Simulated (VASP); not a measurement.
# The cost of calculations on MgSn

The system is a crystal of composition MgSn. A run at the HSE03-D4 level (4 atoms, 6×6×2 k mesh) took 12 min in VASP, with 1 MPI rank on an Intel Xeon Platinum 8559C (Emerald Rapids).

Cell: 4 atoms, space group P-3m1, edges of 3.336, 3.336 and 10.492 Å, angles of 90°, 90° and 120°, 25.28 Å³ per atom. Single points with forces and stress, computed with VASP 6.6.1. Settings: plane waves to 520 eV with PAW (Mg, Sn_d); a 9×9×3 k mesh; no spin polarisation.
- PBE: 86 s with 1 MPI rank on an Intel Xeon Platinum 8375C (Ice Lake); no gap, pressure 0.1 GPa, largest force 0.195 eV/Å
- RPBE: 39 s with 1 MPI rank on an Intel Xeon Platinum 8559C (Emerald Rapids); no gap, pressure 1.3 GPa, largest force 0.218 eV/Å

No ratio is drawn from the two times, since the runs differ in hardware and settings.

Another cell: 4 atoms, space group P-3m1, edges of 3.097, 3.097 and 9.740 Å, angles of 90°, 90° and 120°, 20.22 Å³ per atom. Single point with forces and stress, computed with VASP 6.6.1. Settings: plane waves to 500 eV with PAW (Mg, Sn); a 6×6×2 k mesh; no spin polarisation. HSE03-D4 took 12 min with 1 MPI rank on an Intel Xeon Platinum 8559C (Emerald Rapids). Result: no gap, pressure 12.6 GPa, largest force 0.254 eV/Å.

The time of HSE03-D4 includes a first step with PBE, which took 12 s.

Each step of the HSE03-D4 run was launched with `mpirun -np 1 vasp_std > vasp.out`.

Times are wall-clock times, each measured once on a host shared with other jobs, which makes it rough. The results hold for the settings shown, and need not be converged.
